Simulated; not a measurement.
# Timings for Ga32N32H: PBEsol and HSE06

The system is a supercell of composition Ga32N32H with a charge of −1 per cell. A run at the HSE06 level (65 atoms, 1×1×1 shifted k mesh) finished in 14 s, on one NVIDIA GB200 GPU and 8 threads of an Arm Neoverse V2. Every run below took under a minute.

Cell: 65 atoms, edges of 8.996 Å, angles of 90°, 11.20 Å³ per atom. Single point with forces, populations and analysis of states, computed with an electronic-structure code. Settings: plane waves to 420 eV with PAW; a 1×1×1 shifted k mesh; no spin polarisation; symmetry off. HSE06 took 14 s on one NVIDIA GB200 GPU and 8 threads of an Arm Neoverse V2. Result: gap 3.37 eV, largest force 0.088 eV/Å.

Starting cell: 65 atoms, edges of 8.996 Å, angles of 90°, 11.20 Å³ per atom. Its atoms' positions may differ from those above. Relaxation of the atoms, run with an electronic-structure code. Further output: populations. Settings: plane waves to 420 eV with PAW; a 1×1×1 shifted k mesh; no spin polarisation; symmetry off. PBEsol took 3.8 s on one NVIDIA GB200 GPU and 8 threads of an Arm Neoverse V2. Result: gap 2.12 eV.

The HSE06 run was launched with `dft run in.yaml --threads 8 --pin off --max-ram 118750MiB --runs-dir r --events-out ev --progress --plain --backend cuda --devices 0, --max-vram 170GiB`.

Times are wall-clock times, each measured once on a host shared with other jobs, which makes it rough. Other jobs may have used the GPU too. The times of the program are those of a development build of December 2026. Gaps lie between the cell's highest filled and lowest empty level on the k mesh. The 1×1×1 mesh is coarse, and a denser one would cost more. The results hold for the settings shown, and need not be converged.
